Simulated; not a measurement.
# Y3NTe3 at 2 levels of theory: results, times and hardware

The system is a periodic cell of composition Y3NTe3. A run at the r²SCAN level (28 atoms, 4×3×4 k mesh) needed 5.6 min, on 2 threads of an Arm Neoverse V2. Every run below took under ten minutes.

Cell: 28 atoms, space group P2_1/c, edges of 8.128, 11.981 and 8.659 Å, angles of 90°, 108.7° and 90°, 28.53 Å³ per atom. Single points with forces and stress, computed with an electronic-structure code. Settings: no spin polarisation.
- PBE (plane waves to 420 eV with PAW; 2×2×2 mesh): 25 s on 4 threads of an Arm Neoverse V1; gap 1.14 eV, pressure 0.2 GPa, largest force 0.051 eV/Å
- r²SCAN (plane waves to 500 eV with PAW; 4×3×4 mesh; also populations and field gradients): 5.6 min on 2 threads of an Arm Neoverse V2; gap 1.49 eV, pressure 0.0 GPa, largest force 0.031 eV/Å

No cost ratio is given, since the runs differ in hardware and settings.

The r²SCAN run was launched with `dft run input.yaml --threads 2 --pin off --max-ram 5120MiB --backend cpu --events-out ev --progress --plain --runs-dir out`.

Times are wall-clock times, each measured once on a host shared with other jobs, which makes it rough. The times of the program are those of a development build of December 2026. Gaps are read on the k mesh, which can miss the band edges. The results hold for the settings shown, and need not be converged.
